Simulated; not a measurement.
# What MP2 and CCSD(T) cost for B2Si3H10

B2Si3H10 has 15 atoms, and is taken here as neutral and with spin multiplicity 1. A run at the CCSD(T)/def2-SVP level (132 basis functions) took 16 s, on 2 threads of an Intel Xeon Platinum 8488C (Sapphire Rapids).

Neighbour distances include: Si–Si 2.33 to 2.40 Å, B–Si 1.96 to 2.15 Å, B–B 1.78 Å, Si–H 1.48 to 1.50 Å. Single points, computed with an electronic-structure code. Each run used 2 threads of an Intel Xeon Platinum 8488C (Sapphire Rapids).
- MP2 (def2-TZVPP, 328 functions; 17 frozen orbitals): 11 s; energy −922.58276 hartree, correlation energy −0.62818 hartree
- CCSD(T) (def2-SVP, 132 functions; 17 frozen orbitals): 16 s; energy −922.21446 hartree, correlation energy −0.61860 hartree

No ratio is drawn from the two times, since the runs differ in settings.

The CCSD(T)/def2-SVP run was launched with `dft run input.yaml --threads 2 --pin off --max-ram 5220MiB --events-out events.jsonl --progress --plain --runs-dir runs`.

Each time is the wall time of a single run on a host shared with other jobs, which makes it rough. The program was a development build of December 2026, and later builds may differ in speed. Unless noted, its times include a search for a lower state from other starts. The results hold for the settings shown, and need not be converged.
